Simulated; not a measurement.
# The cost of calculations on Li2H3

Li2H3 has 5 atoms, and is taken here with a charge of −1 and with spin multiplicity 3, which need not be its ground state. A run at the PBE0-D4/def2-TZVPD level (61 basis functions) needed 0.55 s, on 4 threads of an Arm Neoverse V1. Every run below took under ten seconds.

Neighbour distances: Li–Li 2.57 Å, Li–H 1.69 to 1.98 Å, H–H 0.76 Å. Single points, run with an electronic-structure code. Settings: def2-TZVPD (61 functions); unrestricted; no search from other starts. Each one ran with 4 threads of an Arm Neoverse V1.
- PBE-D4 (started from an earlier run): 0.50 s; energy −16.73365 hartree
- r²SCAN-D4 (started from an earlier run): 1.2 s; energy −16.77037 hartree
- PBE0-D4: 0.55 s; energy −16.74490 hartree

No ratio to PBE-D4 is drawn for r²SCAN-D4 or PBE0-D4, because of different settings or a start from an earlier run. The highest filled level lies above zero in at least one run, where the extra charge is then held only by the finite basis.

The PBE0-D4 run was launched with `dft run in.yaml --threads 4 --pin off --events-out ev --progress --plain --max-ram 3916MiB`.

Times are wall-clock times, each measured once on a host shared with other jobs, which makes it rough. The times of the program are those of a development build of December 2026. The results hold for the settings shown, and need not be converged.
